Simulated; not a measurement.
# What PBE and r²SCAN cost for Ba6Mg23

The system is a periodic cell of composition Ba6Mg23. A relaxation of cell and atoms at the r²SCAN level (29 atoms, 4×4×4 k mesh) needed 2.3 min, on 4 threads of an Intel Xeon Platinum 8175M (Skylake). Every run below took under five minutes.

Starting cell: 29 atoms, space group Fm-3m, edges of 10.744 Å, angles of 60°, 30.24 Å³ per atom. Relaxations of cell and atoms, run with an electronic-structure code. Settings: a 4×4×4 k mesh; no spin polarisation.

| Method | Basis | Relaxed volume (Å³/atom) | Gap (eV) | Wall time | Hardware |
| --- | --- | --- | --- | --- | --- |
| PBE | PAW, 420 eV | 30.37 | none | 4.1 min | 1 thread, Arm Neoverse V2 |
| r²SCAN | PAW, 500 eV | 30.38 | none | 2.3 min | 4 threads, Intel Xeon Platinum 8175M (Skylake) |

No ratio is drawn from the two times, since the runs differ in hardware and settings.

The r²SCAN run was launched with `dft run input.yaml --threads 4 --pin off --max-ram 8192MiB --backend cpu --events-out ev --progress --plain --runs-dir out`.

Times are wall-clock times, each measured once on a shared host, where other jobs can slow it. The program was a development build of December 2026, and later builds may differ in speed. Results belong to these settings; their convergence is not shown here.
